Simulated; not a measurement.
# The cost of calculations on C5H6N4

C5H6N4 (SMILES N#Cc1n[nH]cc1CN) has 15 atoms, and is taken here as neutral and with spin multiplicity 1. A run at the r²SCAN-D4/def2-SVP level (156 basis functions) took 2.3 s, on 4 threads of an Arm Neoverse V2.

Neighbour distances include: N–N 1.32 Å, C–N 1.15 to 1.45 Å, C–C 1.38 to 1.50 Å, N–H 1.01 Å. Single points, run with an electronic-structure code. Hardware for each run: 4 threads of an Arm Neoverse V2.
- r²SCAN-D4 (def2-SVP, 156 functions; no search from other starts): 2.3 s; energy −412.57145 hartree
- HF (STO-3G, 51 functions): 0.22 s; energy −405.41290 hartree

No ratio is drawn from the two times, since the runs differ in settings.

The r²SCAN-D4/def2-SVP run was launched with `dft run input.yaml --threads 4 --pin off --max-ram 7830MiB --events-out events.jsonl --progress --plain --runs-dir runs`.

Times are wall-clock times, each measured once on a shared host, where other jobs can slow it. The program was a development build of December 2026, and later builds may differ in speed. Unless noted, its times include a search for a lower state from other starts. Results belong to these settings; their convergence is not shown here.
